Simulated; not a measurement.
# What HF and r²SCAN cost for C2H5AlFLi

C2H5AlFLi has 10 atoms, and is taken here as neutral and with spin multiplicity 1. A run at the r²SCAN-D4/def2-SVP level (94 basis functions) needed 2.0 s, on 2 threads of an Arm Neoverse V2.

Neighbour distances include: Al–F 1.66 Å, Al–C 1.94 to 2.15 Å, Li–Al 2.56 Å, C–C 1.59 Å. Single points, computed with an electronic-structure code. Hardware for each run: 2 threads of an Arm Neoverse V2.
- r²SCAN-D4 (def2-SVP, 94 functions; no search from other starts): 2.0 s; energy −428.71891 hartree
- HF (STO-3G, 34 functions): 0.12 s; energy −422.09142 hartree

No cost ratio is given, since the runs differ in settings.

The r²SCAN-D4/def2-SVP run was launched with `dft run input.yaml --threads 2 --pin off --max-ram 4350MiB --events-out events.jsonl --progress --plain --runs-dir runs`.

Each time is the wall time of a single run on a shared host, where other jobs can slow it. The times of the program are those of a development build of December 2026. Unless noted, its times include a search for a lower state from other starts. The results hold for the settings shown, and need not be converged.
